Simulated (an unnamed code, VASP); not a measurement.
RuAl31O48 at 3 levels of theory: results, times and hardware

The system is a supercell of composition RuAl31O48. A run at the HSE06 level (80 atoms, 1×1×1 k mesh) took 2.6 min in the unnamed code, on 8 threads of an Intel Xeon Platinum 8259CL (Cascade Lake), building on an earlier run.

Cell: 80 atoms, edges of 10.361 Å, angles of 55.3°, 8.76 Å³ per atom. Single points with forces, computed with the unnamed code. Settings: a 1×1×1 k mesh; spin-polarised; total moment held. Hardware for each run: 8 threads of an Intel Xeon Platinum 8259CL (Cascade Lake).

Method  Basis                         Gap (eV)  Largest force (eV/Å)  Net moment (μB)  Wall time  Notes
PBE     PAW (an earlier set), 420 eV  0.34      0.011                 1.00             5.3 s      started from an earlier run
r²SCAN  PAW (an earlier set), 500 eV  0.92      0.119                 1.00             25 s
HSE06   PAW (an earlier set), 420 eV  2.64      0.253                 1.00             2.6 min    started from an earlier run; also populations, field gradients and analysis of states

No ratio to PBE is drawn for r²SCAN or HSE06, since the runs differ in settings. From PBE to HSE06 the gap goes from 0.34 to 2.64 eV.

The cell is the same as above. Single points with forces, stress and populations, run with VASP 6.6.1. Settings: a 1×1×1 k mesh; spin-polarised; total moment held. Each run used one NVIDIA H100 GPU and 1 MPI rank on an AMD EPYC 7R13 (Zen 3).

Method  Basis                       Pressure (GPa)  Largest force (eV/Å)  Net moment (μB)  Notes
PBE     PAW (Al, O, Ru_pv), 520 eV  2.0             0.021                 1.00
r²SCAN  PAW (Al, O, Ru_pv), 580 eV  −5.9            0.168                 1.00             also fields on a grid

The HSE06 run was launched with:
    dft run input.yaml --threads 8 --pin off --max-ram 19783MiB --backend cpu --events-out ev --progress --plain --runs-dir out

Each time is the wall time of a single run on a shared host, where other jobs can slow it. The times of the unnamed code are those of a development build of December 2026. With spin, its times can include a search for a lower state. Gaps lie between the cell's highest filled and lowest empty level on the k mesh. The 1×1×1 mesh is coarse, and a denser one would cost more. The results hold for the settings shown, and need not be converged.
